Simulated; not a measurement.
Timings for Pb2O2: PBE, CCSD(T) and more

Pb2O2 has 4 atoms, and is taken here with a charge of −1 and with spin multiplicity 2. A run at the CCSD(T)/def2-SVPD level (110 basis functions) needed 58 s, on 4 threads of an Arm Neoverse V1, building on an earlier run. Every run below took under a minute.

Neighbour distances: Pb–Pb 3.30 Å, Pb–O 2.18 Å. Single points, run with an electronic-structure code. Settings: unrestricted; no search from other starts; core potential; started from an earlier run. Each run used 4 threads of an Arm Neoverse V1.

Method      Basis                       Energy (hartree)  Correlation energy (hartree)  Wall time  Notes
PBE-D4      def2-TZVPD (192 functions)  −536.29732        –                             3.7 s      also forces
r²SCAN-D4   def2-TZVPD (192 functions)  −536.48244        –                             8.5 s
PBE0-D4     def2-TZVPD (192 functions)  −536.19828        –                             5.5 s
r²SCANh-D4  def2-TZVPD (192 functions)  −536.41507        –                             9.5 s
PBE-QIDH    def2-TZVPD (192 functions)  −535.72593        –                             29 s       10 frozen orbitals
MP2         def2-TZVPD (192 functions)  −534.81252        −1.32440                      7.5 s      10 frozen orbitals
RPA@PBE     def2-TZVPD (192 functions)  −535.16631        −1.76576                      9.0 s      10 frozen orbitals
CCSD(T)     def2-SVPD (110 functions)   −533.97579        −0.67829                      58 s       10 frozen orbitals

No ratio to PBE-D4/def2-TZVPD is drawn for the higher levels, since the runs differ in settings. The highest filled level lies above zero in at least one run, where the extra charge is then held only by the finite basis. The T1 diagnostic reaches 0.059, so coupled cluster is less dependable here than usual.

The CCSD(T)/def2-SVPD run was launched with:
    dft run in.yaml --threads 4 --pin off --events-out ev --progress --plain --max-ram 4787MiB

Each time is the wall time of a single run on a shared host, where other jobs can slow it. The program was a development build of December 2026, and later builds may differ in speed. Results belong to these settings; their convergence is not shown here.
